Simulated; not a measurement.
# How long does BHLYP take for BPNH6OCl?

BPNH6OCl has 11 atoms, and is taken here as neutral and with spin multiplicity 1. A geometry optimisation at the BHLYP/def2-SVP level (108 basis functions) finished in 50 s, on 2 threads of an Arm Neoverse V2.

Neighbour distances at the start include: B–Cl 1.84 Å, B–O 1.34 Å, B–N 1.39 Å, P–H 1.42 Å. No bond of normal length joins BNH3OCl and PH3, which come within 2.58 Å. Geometry optimisation, run with an electronic-structure code. Settings: def2-SVP (108 functions). BHLYP took 50 s on 2 threads of an Arm Neoverse V2. Result: energy −959.66740 hartree, dipole 0.81 D.

Neighbour distances at the start include: B–Cl 1.85 Å, B–O 1.37 Å, B–N 1.40 Å, P–H 1.43 to 1.45 Å. No bond of normal length joins BNH3OCl and PH3, which come within 2.51 Å. Geometry optimisation, run with an electronic-structure code. Settings: def2-SVP (108 functions). BLYP-D4 took 12 s on 4 threads of an Intel Xeon at 2.6 GHz (Ice Lake). Result: energy −959.69995 hartree, dipole 0.78 D.

The BHLYP run was launched with `dft run input.yaml --threads 2 --pin off --max-ram 3072MiB --backend cpu --events-out ev --progress --plain --runs-dir out`.

Each time is the wall time of a single run on a host shared with other jobs, which makes it rough. The program was a development build of December 2026, and later builds may differ in speed. Unless noted, its times include a search for a lower state from other starts. The results hold for the settings shown, and need not be converged.
